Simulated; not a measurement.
Timings for C2H3BS: PBE, CCSD(T) and more

C2H3BS (SMILES B#CCS) has 7 atoms, and is taken here as neutral and with spin multiplicity 1. A run at the CCSD(T)/def2-TZVPP level (177 basis functions) took 75 s, on 2 threads of an Arm Neoverse V2. Every run below took under five minutes.

Neighbour distances include: C–S 1.82 Å, C–C 1.43 Å, B–C 1.40 Å, S–H 1.34 Å. Single points, computed with an electronic-structure code. Settings: def2-TZVPP (177 functions). Each one ran with 2 threads of an Arm Neoverse V2.

Method     Energy (hartree)  Correlation energy (hartree)  HOMO–LUMO gap (eV)  Wall time  Notes
PBE-D4     −500.55331        –                             –                   3.0 s
r²SCAN-D4  −500.76406        –                             –                   7.5 s
B3LYP-D4   −500.88980        –                             –                   3.3 s
PBE0-D4    −500.58290        –                             2.09                4.1 s
ωB97M-V    −500.78259        –                             –                   22 s
CCSD(T)    −500.16029        −0.67582                      –                   75 s       8 frozen orbitals

At the same numerical settings on the same kind of machine, r²SCAN-D4 took about 2.5 times as long as PBE-D4, ωB97M-V about 7.1 times and CCSD(T) about 25 times. The T1 diagnostic reaches 0.097, so coupled cluster is less dependable here than usual.

The CCSD(T) run was launched with:
    dft run in.yaml --threads 2 --pin off --events-out ev --progress --plain --max-ram 4352MiB

Times are wall-clock times, each measured once on a host shared with other jobs, which makes it rough. The times of the program are those of a development build of December 2026. Unless noted, its times include a search for a lower state from other starts. Results belong to these settings; their convergence is not shown here.
